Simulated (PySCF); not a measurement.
What PBE and PBE0 cost for C6H8OSi

C6H8OSi (SMILES C=C1C=C(O[SiH3])C1=C) has 16 atoms, and is taken here as neutral and with spin multiplicity 1. A TDDFT calculation at the PBE0/def2-SVPD level (231 basis functions) needed 44 s in PySCF, on 1 thread of an Arm Neoverse V1. Every run below took under a minute.

Neighbour distances include: Si–O 1.64 Å, C–O 1.32 Å, C–C 1.32 to 1.50 Å, Si–H 1.45 to 1.46 Å. TDDFT calculations with polarisability, computed with PySCF 2.14.0 (with in-house routines). Settings: density fitting. Each run used 1 thread of an Arm Neoverse V1.

Method  Basis                      Lowest singlet excitation (eV)  HOMO–LUMO gap (eV)  Wall time  Notes
PBE     cc-pVDZ (156 functions)    4.13                            3.73                30 s       6 singlets and 2 triplets
PBE0    def2-SVPD (231 functions)  4.62                            5.60                44 s       6 singlets and 2 triplets; also fields on a grid

No ratio is drawn from the two times, since the runs differ in settings.

Times are wall-clock times, each measured once on a host shared with other jobs, which makes it rough. Results belong to these settings; their convergence is not shown here.
